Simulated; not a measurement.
CH7FSSi2 at 8 levels of theory: results, times and hardware

CH7FSSi2 (SMILES FC([SiH3])[SiH2]S) has 12 atoms, and is taken here as neutral and with spin multiplicity 1. A run at the CCSD(T)/def2-TZVPP level (286 basis functions) took 95 s, on 4 threads of an Intel Xeon 6975P-C (Granite Rapids).

Neighbour distances include: Si–S 2.13 Å, Si–C 1.89 to 1.90 Å, C–F 1.41 Å, S–H 1.34 Å. Single points, computed with an electronic-structure code. Hardware for each run: 4 threads of an Intel Xeon 6975P-C (Granite Rapids).

Method     Basis                       Energy (hartree)  Correlation energy (hartree)  HOMO–LUMO gap (eV)  Dipole (D)  Wall time  Notes
PBE-D4     def2-TZVPP (286 functions)  −1118.81784       –                             5.07                1.01        1.9 s      also forces
r²SCAN-D4  def2-TZVPP (286 functions)  −1119.29319       –                             5.65                1.10        3.2 s      also forces
PBE0-D4    def2-TZVPP (286 functions)  −1118.91611       –                             7.20                –           2.4 s
ωB97M-V    def2-TZVPP (286 functions)  −1119.31702       –                             11.20               1.17        8.5 s      also forces
ωB97X-V    def2-TZVPP (286 functions)  −1119.24458       –                             11.63               –           5.5 s
B2PLYP     def2-TZVPP (286 functions)  −1118.97364       –                             –                   –           4.4 s      17 frozen orbitals
MP2        def2-QZVPP (534 functions)  −1117.83790       −0.91797                      –                   –           21 s       17 frozen orbitals
CCSD(T)    def2-TZVPP (286 functions)  −1117.83176       −0.94728                      –                   –           95 s       17 frozen orbitals

At the same numerical settings on the same kind of machine, r²SCAN-D4/def2-TZVPP took about 1.7 times as long as PBE-D4/def2-TZVPP, and ωB97M-V/def2-TZVPP about 4.5 times. No ratio to PBE-D4/def2-TZVPP is drawn for the other higher levels, since the runs differ in settings.

The CCSD(T)/def2-TZVPP run was launched with:
    dft run in.yaml --threads 4 --pin off --events-out ev --progress --plain --max-ram 10444MiB

Each time is the wall time of a single run on a shared host, where other jobs can slow it. The times of the program are those of a development build of December 2026. Unless noted, its times include a search for a lower state from other starts. The results hold for the settings shown, and need not be converged.
